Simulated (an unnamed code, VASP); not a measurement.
# Rb2PtTe3: PBEsol and r²SCAN

The system is a crystal of composition Rb2PtTe3. A relaxation of cell and atoms at the r²SCAN+rVV10 level (6 atoms, 6×6×2 k mesh) needed 6.1 min in the unnamed code, on 2 threads of an AMD EPYC 7R13 (Zen 3).

Starting cell: 6 atoms, space group Cm, edges of 4.674, 4.674 and 12.982 Å, angles of 104.6°, 104.6° and 53.2°, 36.31 Å³ per atom. Relaxation of cell and atoms, computed with the unnamed code. Further output: fields on a grid. Settings: plane waves to 500 eV with PAW; a 6×6×2 k mesh; no spin polarisation. r²SCAN+rVV10 took 6.1 min on 2 threads of an AMD EPYC 7R13 (Zen 3). Result: relaxed volume 36.46 Å³/atom, no gap.

The cell is the same as at the start above. Single point with forces and stress, run with VASP 6.6.1. Settings: plane waves to 500 eV with PAW (Pt, Rb_sv, Te); a 6×6×2 k mesh; no spin polarisation; PBEsol. Result: no gap, pressure 0.0 GPa, largest force 0.055 eV/Å.

The r²SCAN+rVV10 run was launched with `dft run input.yaml --threads 2 --pin off --max-ram 20275MiB --backend cpu --events-out ev --progress --plain --runs-dir out`.

Each time is the wall time of a single run on a host shared with other jobs, which makes it rough. The unnamed code was a development build of December 2026, and later builds may differ in speed. The results hold for the settings shown, and need not be converged.
